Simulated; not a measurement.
Hg3O2: results and run times by method

Hg3O2 has 5 atoms, and is taken here as neutral and with spin multiplicity 1. A run at the CCSD(T)/def2-SVP level (124 basis functions) took 2.7 min, on 4 threads of an Intel Xeon at 2.5 GHz, building on an earlier run. Every run below took under five minutes.

Neighbour distances: Hg–Hg 2.84 to 2.93 Å, Hg–O 2.19 Å. Single points, run with an electronic-structure code. Settings: no search from other starts; core potential; started from an earlier run. Hardware for each run: 4 threads of an Intel Xeon at 2.5 GHz.

Method     Basis                      Energy (hartree)  Correlation energy (hartree)  HOMO–LUMO gap (eV)  Wall time  Notes
PBE-D4     def2-SVP (124 functions)   −610.60368        –                             0.47                3.5 s
r²SCAN-D4  def2-TZVP (191 functions)  −610.97347        –                             0.72                11 s
B3LYP-D4   def2-TZVP (191 functions)  −611.00439        –                             1.77                9.0 s
HSE06-D4   def2-TZVP (191 functions)  −610.64704        –                             1.39                10 s
PBE0-D4    def2-SVP (124 functions)   −610.43457        –                             2.05                6.0 s
MP2        def2-TZVP (191 functions)  −609.01403        −1.89233                      –                   30 s       2 frozen orbitals
CCSD(T)    def2-SVP (124 functions)   −608.41865        −1.52161                      –                   2.7 min    2 frozen orbitals

No ratio to PBE-D4/def2-SVP is drawn for the higher levels, because of different settings or a start from an earlier run.

The CCSD(T)/def2-SVP run was launched with:
    dft run in.yaml --threads 4 --pin off --events-out ev --progress --plain --max-ram 4787MiB

Each time is the wall time of a single run on a host shared with other jobs, which makes it rough. The times of the program are those of a development build of December 2026. Results belong to these settings; their convergence is not shown here.
